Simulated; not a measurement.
C2H8BFSi: results and run times by method

C2H8BFSi (SMILES CB(F)C[SiH3]) has 13 atoms, and is taken here as neutral and with spin multiplicity 1. A run at the CCSD(T)/def2-TZVPP level (278 basis functions) needed 52 s, on 4 threads of an Intel Xeon 6975P-C (Granite Rapids). Every run below took under a minute.

Neighbour distances include: Si–C 1.88 Å, B–F 1.34 Å, B–C 1.55 to 1.56 Å, Si–H 1.49 Å. Single points, computed with an electronic-structure code. Each run used 4 threads of an Intel Xeon 6975P-C (Granite Rapids).

Method        Basis                       Energy (hartree)  Correlation energy (hartree)  HOMO–LUMO gap (eV)  Dipole (D)  Wall time  Notes
BLYP-D4       def2-TZVPP (278 functions)  −495.32104        –                             6.03                –           1.2 s
revPBE-D4     def2-TZVPP (278 functions)  −495.27671        –                             6.03                –           1.2 s
B97M-V        def2-TZVPP (278 functions)  −495.28990        –                             6.76                –           3.9 s
r²SCAN-D4     def2-TZVPP (278 functions)  −495.24808        –                             6.66                1.40        2.4 s      also forces
CAM-B3LYP-D4  def2-TZVPP (278 functions)  −495.31019        –                             10.93               –           2.1 s
HSE06-D4      def2-TZVPP (278 functions)  −495.01488        –                             7.61                –           1.9 s
PBE0-D4       def2-TZVPP (278 functions)  −495.03344        –                             8.39                –           1.7 s
PBE-QIDH      def2-TZVPP (278 functions)  −494.91720        –                             –                   –           3.2 s      9 frozen orbitals
MP2           def2-QZVPP (538 functions)  −494.53530        −0.88868                      –                   –           15 s       9 frozen orbitals
RPA@PBE       def2-TZVPP (278 functions)  −494.97410        −1.40336                      –                   –           3.4 s      9 frozen orbitals
CCSD(T)       def2-TZVPP (278 functions)  −494.53888        −0.91060                      –                   –           52 s       9 frozen orbitals

At the same numerical settings on the same kind of machine, PBE-QIDH/def2-TZVPP took about 2.7 times as long as BLYP-D4/def2-TZVPP, RPA@PBE/def2-TZVPP about 2.8 times and CCSD(T)/def2-TZVPP about 43 times. No ratio to BLYP-D4/def2-TZVPP is drawn for r²SCAN-D4/def2-TZVPP or MP2/def2-QZVPP, since the runs differ in settings.

The CCSD(T)/def2-TZVPP run was launched with:
    dft run in.yaml --threads 4 --pin off --events-out ev --progress --plain --max-ram 10444MiB

Each time is the wall time of a single run on a shared host, where other jobs can slow it. The times of the program are those of a development build of December 2026. Unless noted, its times include a search for a lower state from other starts. The results hold for the settings shown, and need not be converged.
